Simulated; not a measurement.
# LiRhGa2: results and run times by method

The system is a crystal of composition LiRhGa2. A relaxation of cell and atoms at the r²SCAN level (4 atoms, 14×14×14 k mesh) finished in 76 s, on 1 thread of an Arm Neoverse V2.

Starting cell: 4 atoms, space group Fm-3m, edges of 4.300 Å, angles of 60°, 14.05 Å³ per atom. Relaxations of cell and atoms, run with an electronic-structure code. Settings: a 14×14×14 k mesh; no spin polarisation.

| Method | Basis | Relaxed volume (Å³/atom) | Gap (eV) | Wall time | Hardware |
| --- | --- | --- | --- | --- | --- |
| PBE | PAW, 420 eV | 14.02 | none | 43 s | 1 thread, Arm Neoverse N1 |
| r²SCAN | PAW, 500 eV | 13.55 | none | 76 s | 1 thread, Arm Neoverse V2 |

No ratio is drawn from the two times, since the runs differ in hardware and settings.

The r²SCAN run was launched with `dft run input.yaml --threads 1 --pin off --max-ram 2560MiB --backend cpu --events-out ev --progress --plain --runs-dir out`.

Each time is the wall time of a single run on a shared host, where other jobs can slow it. The times of the program are those of a development build of December 2026. The results hold for the settings shown, and need not be converged.
